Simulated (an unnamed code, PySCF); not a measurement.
C6H7P: results and run times by method

C6H7P (SMILES Pc1ccccc1) has 14 atoms, and is taken here as neutral and with spin multiplicity 1.

Neighbour distances: C–P 1.84 Å, C–C 1.39 to 1.40 Å, P–H 1.43 Å, C–H 1.09 Å. NMR calculations, computed with PySCF 2.14.0 (with in-house routines). Settings: pcSseg-1 (161 functions); density fitting. Each one ran with 1 thread of an Arm Neoverse V1.

Method   Mean C shielding (ppm)  Mean H shielding (ppm)  HOMO–LUMO gap (eV)  Wall time
KT3      59.1                    25.12                   4.42                24 s
PBE      47.3                    24.82                   4.33                24 s
PBE0     49.2                    24.79                   6.20                14 s
WP04     37.2                    25.46                   5.34                15 s
ωB97X-D  48.3                    24.90                   9.67                19 s

At the same numerical settings on the same kind of machine, PBE0 took about 0.59 times as long as PBE. A ratio under one can come from fewer iterations or a quieter host.

Another geometry was used too. Neighbour distances: C–P 1.86 Å, C–C 1.40 to 1.41 Å, P–H 1.44 Å, C–H 1.10 Å. Single points, run with the unnamed code. Each one ran with 2 threads of an Intel Xeon at 2.7 GHz.

Method   Basis                       Energy (hartree)  Correlation energy (hartree)  Notes
MP2      def2-TZVPP (326 functions)  −573.20589        −1.10368                      11 frozen orbitals
CCSD(T)  def2-SVP (137 functions)    −572.73635        −1.00054                      11 frozen orbitals

Another geometry was used too. Neighbour distances: C–P 1.84 Å, C–C 1.38 to 1.39 Å, P–H 1.40 Å, C–H 1.08 Å. Single point, computed with the unnamed code. Settings: def2-SVP (137 functions); no search from other starts. r²SCAN-D4 result: energy −573.75144 hartree.

The CCSD(T)/def2-SVP run was launched with:
    dft run input.yaml --threads 2 --pin off --max-ram 5220MiB --events-out events.jsonl --progress --plain --runs-dir runs

Each time is the wall time of a single run on a shared host, where other jobs can slow it. The results hold for the settings shown, and need not be converged.
